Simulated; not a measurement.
# The cost of calculations on SiH5OF

SiH5OF (SMILES F.O[SiH3]) has 8 atoms, and is taken here as neutral and with spin multiplicity 1. A run at the CCSD(T)/def2-TZVPPD level (213 basis functions) needed 42 s, on 4 threads of an Intel Xeon Platinum 8259CL (Cascade Lake). Every run below took under a minute.

Neighbour distances: Si–O 1.67 Å, Si–H 1.48 Å, F–H 0.94 Å, O–H 0.96 Å. No bond of normal length joins HF and SiH4O, which come within 1.68 Å. Single points, computed with an electronic-structure code. Hardware for each run: 4 threads of an Intel Xeon Platinum 8259CL (Cascade Lake).

| Method | Basis | Energy (hartree) | Correlation energy (hartree) | HOMO–LUMO gap (eV) | Wall time | Notes |
| --- | --- | --- | --- | --- | --- | --- |
| PBE-D4 | def2-TZVPPD (213 functions) | −467.37044 | – | – | 1.8 s |  |
| revPBE-D4 | def2-TZVPPD (213 functions) | −467.59150 | – | – | 1.8 s |  |
| B97M-V | def2-TZVPPD (213 functions) | −467.56450 | – | – | 6.0 s |  |
| r²SCAN-D4 | def2-TZVPPD (213 functions) | −467.59462 | – | – | 3.4 s |  |
| HF | STO-3G (24 functions) | −460.35041 | – | – | 0.15 s |  |
| B3LYP-D4 | def2-TZVPPD (213 functions) | −467.74052 | – | – | 2.9 s |  |
| PBE0-D4 | def2-TZVPPD (213 functions) | −467.40228 | – | 8.67 | 2.7 s |  |
| ωB97M-V | def2-TZVPPD (213 functions) | −467.62003 | – | – | 7.0 s |  |
| B2PLYP | def2-TZVPPD (213 functions) | −467.48224 | – | – | 5.5 s | 7 frozen orbitals |
| MP2 | def2-QZVPPD (373 functions) | −467.01071 | −0.70727 | – | 13 s | 7 frozen orbitals |
| CCSD(T) | def2-TZVPPD (213 functions) | −466.98720 | −0.70055 | – | 42 s | 7 frozen orbitals |

At the same numerical settings on the same kind of machine, ωB97M-V/def2-TZVPPD took about 4.0 times as long as PBE-D4/def2-TZVPPD, B2PLYP/def2-TZVPPD about 3.1 times and CCSD(T)/def2-TZVPPD about 24 times. No ratio to PBE-D4/def2-TZVPPD is drawn for MP2/def2-QZVPPD, since the runs differ in settings.

The CCSD(T)/def2-TZVPPD run was launched with `dft run in.yaml --threads 4 --pin off --events-out ev --progress --plain --max-ram 9574MiB`.

Each time is the wall time of a single run on a host shared with other jobs, which makes it rough. The times of the program are those of a development build of December 2026. Unless noted, its times include a search for a lower state from other starts. The results hold for the settings shown, and need not be converged.
